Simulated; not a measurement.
# How long does r²SCAN take for CH3BF?

CH3BF (SMILES B=C.[F-]) has 6 atoms, and is taken here with a charge of −1 and with spin multiplicity 1. A run at the r²SCAN-D4/def2-SVPD level (87 basis functions) needed 0.74 s, on 2 threads of an Arm Neoverse V2. Every run below took under ten seconds.

Neighbour distances: B–C 1.36 Å, C–H 1.08 to 1.13 Å, B–H 1.16 Å. No bond of normal length joins CH3B and F, which come within 1.65 Å. Single points, computed with an electronic-structure code. Each one ran with 2 threads of an Arm Neoverse V2.

| Method | Basis | Energy (hartree) | Wall time | Notes |
| --- | --- | --- | --- | --- |
| r²SCAN-D4 | def2-SVPD (87 functions) | −164.34782 | 0.74 s | no search from other starts |
| HF | STO-3G (18 functions) | −161.11625 | 0.06 s |  |

No cost ratio is given, since the runs differ in settings.

The r²SCAN-D4/def2-SVPD run was launched with `dft run input.yaml --threads 2 --pin off --max-ram 4350MiB --events-out events.jsonl --progress --plain --runs-dir runs`.

Each time is the wall time of a single run on a shared host, where other jobs can slow it. The times of the program are those of a development build of December 2026. Unless noted, its times include a search for a lower state from other starts. Results belong to these settings; their convergence is not shown here.
